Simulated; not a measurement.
# C2H6ClGaO at 2 levels of theory: results, times and hardware

C2H6ClGaO has 11 atoms, and is taken here with a charge of +1 and with spin multiplicity 2. A run at the CAM-B3LYP-D3(BJ)-ATM/aug-cc-pVTZ level (385 basis functions) finished in 43 s, on 4 threads of an AMD EPYC 9R45 (Zen 5). Every run below took under five minutes.

Neighbour distances include: Ga–Cl 2.14 Å, Ga–O 1.78 Å, Ga–C 1.95 Å, C–O 1.40 Å. Single point with forces, computed with an electronic-structure code. Settings: aug-pcseg-2 (385 functions); unrestricted. BLYP-D4 took 91 s on 4 threads of an AMD EPYC 9R45 (Zen 5). Result: energy −2540.00070 hartree.

Another geometry was used too. Neighbour distances include: Ga–Cl 2.21 Å, Ga–O 1.70 Å, Ga–C 1.99 Å, C–O 1.34 Å. The geometry need not be a minimum. Single point with forces, run with an electronic-structure code. Settings: aug-cc-pVTZ (385 functions); unrestricted. CAM-B3LYP-D3(BJ)-ATM took 43 s on 4 threads of an AMD EPYC 9R45 (Zen 5). Result: energy −2539.97714 hartree.

The CAM-B3LYP-D3(BJ)-ATM/aug-cc-pVTZ run was launched with `dft run in.yaml --threads 4 --pin off --events-out ev --progress --plain --max-ram 10444MiB`.

Each time is the wall time of a single run on a shared host, where other jobs can slow it. The times of the program are those of a development build of December 2026. Unless noted, its times include a search for a lower state from other starts. Results belong to these settings; their convergence is not shown here.
